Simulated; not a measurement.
# CHBNaS at 3 levels of theory: results, times and hardware

CHBNaS has 5 atoms, and is taken here as neutral and with spin multiplicity 2. A run at the CCSD(T)/def2-SVP level (66 basis functions) took 9.9 s, on 1 thread of an Arm Neoverse V1. Every run below took under a minute.

Neighbour distances include: Na–S 2.90 Å, B–S 1.71 Å, Na–C 2.45 Å, Na–B 2.47 Å. Single points, computed with an electronic-structure code. Settings: unrestricted. Each one ran with 1 thread of an Arm Neoverse V1.

| Method | Basis | Energy (hartree) | Correlation energy (hartree) | Dipole (D) | Wall time | Notes |
| --- | --- | --- | --- | --- | --- | --- |
| PBE0 | def2-TZVPD (164 functions) | −623.73257 | – | 6.76 | 19 s | also forces |
| MP2 | def2-TZVPP (150 functions) | −623.11354 | −0.56877 | – | 12 s | 8 frozen orbitals |
| CCSD(T) | def2-SVP (66 functions) | −622.64541 | −0.36461 | – | 9.9 s | 8 frozen orbitals |

No ratio to PBE0/def2-TZVPD is drawn for MP2/def2-TZVPP or CCSD(T)/def2-SVP, since the runs differ in settings.

The CCSD(T)/def2-SVP run was launched with `dft run input.yaml --threads 1 --pin off --max-ram 2610MiB --events-out events.jsonl --progress --plain --runs-dir runs`.

Each time is the wall time of a single run on a shared host, where other jobs can slow it. The program was a development build of December 2026, and later builds may differ in speed. Unless noted, its times include a search for a lower state from other starts. Results belong to these settings; their convergence is not shown here.
